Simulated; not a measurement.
Sr5Si3 at 2 levels of theory: results, times and hardware

The system is a crystal of composition Sr5Si3. A relaxation of cell and atoms at the r²SCAN level (16 atoms, 5×5×5 k mesh) needed 2.4 min, on 6 threads of an Intel Xeon Platinum 8375C (Ice Lake). Every run below took under ten minutes.

Starting cell: 16 atoms, space group I4cm, edges of 9.694 Å, angles of 130.9°, 130.9° and 72°, 31.81 Å³ per atom. Relaxations of cell and atoms, computed with an electronic-structure code. Settings: no spin polarisation.

Method  Basis                         k mesh  Relaxed volume (Å³/atom)  Gap (eV)  Wall time  Hardware
PBE     PAW, 420 eV                   8×8×8   32.29                     none      6.2 min    4 threads, Arm Neoverse V2
r²SCAN  PAW (an earlier set), 500 eV  5×5×5   32.33                     none      2.4 min    6 threads, Intel Xeon Platinum 8375C (Ice Lake)

No ratio is drawn from the two times, since the runs differ in hardware and settings.

The r²SCAN run was launched with:
    dft run input.yaml --threads 6 --pin off --max-ram 14336MiB --backend cpu --events-out ev --progress --plain --runs-dir out

Each time is the wall time of a single run on a shared host, where other jobs can slow it. The program was a development build of December 2026, and later builds may differ in speed. Results belong to these settings; their convergence is not shown here.
